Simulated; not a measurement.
The cost of calculations on CH7AlB2Si

CH7AlB2Si has 12 atoms, and is taken here with a charge of −1 and with spin multiplicity 2. A run at the CCSD(T)/6-31G level (67 basis functions) took 2.4 s, on 4 threads of an Intel Xeon Platinum 8488C (Sapphire Rapids).

Neighbour distances include: B–Si 1.98 Å, Al–C 2.15 Å, Al–B 2.04 to 2.08 Å, B–C 1.46 Å. Single point, run with an electronic-structure code. Settings: 6-31G (67 functions); unrestricted; no search from other starts; scalar-relativistic. CCSD(T) (13 frozen orbitals) took 2.4 s on 4 threads of an Intel Xeon Platinum 8488C (Sapphire Rapids). Result: energy −623.24354 hartree, correlation energy −0.37951 hartree.

Another geometry was used too. Neighbour distances include: B–Si 2.02 Å, Al–C 2.33 Å, Al–B 1.91 to 2.13 Å, B–C 1.44 Å. The geometry need not be a minimum. Single point, computed with an electronic-structure code. Settings: def2-SVPD (164 functions); unrestricted. CCSD (13 frozen orbitals) took 6.9 min on 4 threads of an Intel Xeon Platinum 8488C (Sapphire Rapids). Result: energy −622.32891 hartree, correlation energy −0.58564 hartree.

The CCSD(T)/6-31G run was launched with:
    dft run in.yaml --threads 4 --pin off --events-out ev --progress --plain --max-ram 10444MiB

Each time is the wall time of a single run on a host shared with other jobs, which makes it rough. The program was a development build of December 2026, and later builds may differ in speed. Unless noted, its times include a search for a lower state from other starts. Results belong to these settings; their convergence is not shown here.
